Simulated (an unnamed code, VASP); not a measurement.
# What r²SCAN cost for Cs2LiBr3

The system is a crystal of composition Cs2LiBr3. A relaxation of cell and atoms at the r²SCAN+rVV10 level (6 atoms, 4×4×6 k mesh) needed 4.2 min in the unnamed code, on 2 threads of an Intel Xeon at 2.5 GHz (Skylake/Cascade Lake).

Starting cell: 6 atoms, space group Cmmm, edges of 8.659, 8.659 and 4.372 Å, angles of 90°, 90° and 133.8°, 39.45 Å³ per atom. Relaxation of cell and atoms, run with the unnamed code. Settings: plane waves to 500 eV with PAW; a 4×4×6 k mesh; no spin polarisation. r²SCAN+rVV10 took 4.2 min on 2 threads of an Intel Xeon at 2.5 GHz (Skylake/Cascade Lake). Result: relaxed volume 39.28 Å³/atom, gap 4.02 eV.

The cell is the same as at the start above. Single point with forces, stress and fields on a grid, computed with VASP 6.6.1. Settings: plane waves to 750 eV with PAW (Br, Cs_sv, Li_sv); a 4×4×4 k mesh; no spin polarisation; PBEsol with 1 MPI rank on an Intel Xeon. Result: gap 3.64 eV, pressure 0.0 GPa, largest force 0.008 eV/Å.

The r²SCAN+rVV10 run was launched with `dft run input.yaml --threads 2 --pin off --max-ram 2211MiB --backend cpu --events-out ev --progress --plain --runs-dir out`.

Each time is the wall time of a single run on a shared host, where other jobs can slow it. The times of the unnamed code are those of a development build of December 2026. Gaps are read on the k mesh, which can miss the band edges. The results hold for the settings shown, and need not be converged.
